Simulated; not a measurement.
Timings for CH4Al2N: HF and r²SCAN

CH4Al2N (SMILES [AlH][N+]1=[CH][AlH2-]1) has 8 atoms, and is taken here as neutral and with spin multiplicity 2. A run at the r²SCAN-D4/def2-SVP level (84 basis functions) took 3.9 s, on 2 threads of an Arm Neoverse V1.

Neighbour distances include: Al–N 1.83 to 1.99 Å, Al–C 1.98 Å, C–N 1.33 Å, Al–H 1.54 to 1.60 Å. Single points, computed with an electronic-structure code. Settings: unrestricted. Hardware for each run: 2 threads of an Arm Neoverse V1.

Method     Basis                    Energy (hartree)  Wall time  Notes
r²SCAN-D4  def2-SVP (84 functions)  −579.68645        3.9 s      no search from other starts
HF         STO-3G (32 functions)    −571.35508        0.22 s

No cost ratio is given, since the runs differ in settings. ⟨S²⟩ of the unrestricted determinant reaches 1.05, against 0.75 for a pure spin state.

The r²SCAN-D4/def2-SVP run was launched with:
    dft run input.yaml --threads 2 --pin off --max-ram 4350MiB --events-out events.jsonl --progress --plain --runs-dir runs

Times are wall-clock times, each measured once on a host shared with other jobs, which makes it rough. The program was a development build of December 2026, and later builds may differ in speed. Unless noted, its times include a search for a lower state from other starts. The results hold for the settings shown, and need not be converged.
